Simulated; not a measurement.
# How long does r²SCAN take for CH7NOSi?

CH7NOSi has 11 atoms, and is taken here with a charge of +1 and with spin multiplicity 2. A run at the r²SCAN-D4/def2-SVP level (95 basis functions) took 5.4 s, on 2 threads of an AMD EPYC (Zen 3).

Neighbour distances include: Si–C 1.83 Å, N–O 1.37 Å, C–O 1.32 Å, Si–H 1.45 Å. No bond of normal length joins CH5NOSi, H and H, which come within 0.80 Å. Single points, computed with an electronic-structure code. Settings: unrestricted. Each run used 2 threads of an AMD EPYC (Zen 3).

| Method | Basis | Energy (hartree) | Wall time | Notes |
| --- | --- | --- | --- | --- |
| r²SCAN-D4 | def2-SVP (95 functions) | −460.99973 | 5.4 s | no search from other starts |
| HF | STO-3G (31 functions) | −454.30504 | 1.1 s |  |

No ratio is drawn from the two times, since the runs differ in settings.

The r²SCAN-D4/def2-SVP run was launched with `dft run input.yaml --threads 2 --pin off --max-ram 4350MiB --events-out events.jsonl --progress --plain --runs-dir runs`.

Times are wall-clock times, each measured once on a shared host, where other jobs can slow it. The program was a development build of December 2026, and later builds may differ in speed. Unless noted, its times include a search for a lower state from other starts. The results hold for the settings shown, and need not be converged.
